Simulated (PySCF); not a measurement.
How long does M06-L take for CHNPb?

CHNPb has 4 atoms, and is taken here with a charge of +2 and with spin multiplicity 1. A run at the M06-L level (59 basis functions) needed 1.6 s in PySCF, on 2 threads of an Intel Xeon 6975P-C (Granite Rapids), building on an earlier run.

Neighbour distances: Pb–N 2.37 Å, C–N 1.15 Å, C–H 1.10 Å. Single points with forces, run with PySCF 2.14.0. Settings: Pb def2-SVP with ECP60, N def2-SVP, C def2-SVP, H def2-SVP (59 functions); density fitting; started from an earlier run. Each run used 2 threads of an Intel Xeon 6975P-C (Granite Rapids).

Method  Energy (hartree)  HOMO–LUMO gap (eV)  Wall time
PBE     −285.45250        4.95                1.1 s
M06-L   −285.65989        5.61                1.6 s

No cost ratio is given, because of a start from an earlier run.

The M06-L run was launched with:
    OMP_NUM_THREADS=2 python run.py

Times are wall-clock times, each measured once on a shared host, where other jobs can slow it. The results hold for the settings shown, and need not be converged.
